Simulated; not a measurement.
# C6H10Cl at 4 levels of theory: results, times and hardware

C6H10Cl (SMILES C[C+]1CCC(Cl)C1) has 17 atoms, and is taken here with a charge of +1 and with spin multiplicity 1. A run at the CCSD(T)/def2-SVP level (152 basis functions) finished in 38 s, on 4 threads of an Arm Neoverse V2.

Neighbour distances: C–Cl 1.81 Å, C–C 1.46 to 1.54 Å, C–H 1.10 to 1.12 Å. Single points, computed with an electronic-structure code. Each run used 4 threads of an Arm Neoverse V2.
- PBE0 (def2-SVPD, 227 functions; also forces): 7.2 s; energy −693.84057 hartree, HOMO–LUMO gap 4.27 eV
- MP2 (def2-TZVPP, 368 functions; 11 frozen orbitals): 11 s; energy −693.52848 hartree, correlation energy −1.16803 hartree
- CCSD(T) (def2-SVP, 152 functions; 11 frozen orbitals): 38 s; energy −693.00118 hartree, correlation energy −1.05363 hartree

No ratio to PBE0/def2-SVPD is drawn for MP2/def2-TZVPP or CCSD(T)/def2-SVP, since the runs differ in settings.

Another geometry was used too. Neighbour distances: C–Cl 1.80 Å, C–C 1.45 to 1.54 Å, C–H 1.09 to 1.10 Å. Single point, run with an electronic-structure code. Settings: def2-SVP (152 functions); no search from other starts. r²SCAN-D4 took 2.2 s on 4 threads of an Arm Neoverse V2. Result: energy −694.07243 hartree.

The CCSD(T)/def2-SVP run was launched with `dft run input.yaml --threads 4 --pin off --max-ram 7830MiB --events-out events.jsonl --progress --plain --runs-dir runs`.

Each time is the wall time of a single run on a shared host, where other jobs can slow it. The times of the program are those of a development build of December 2026. Unless noted, its times include a search for a lower state from other starts. Results belong to these settings; their convergence is not shown here.
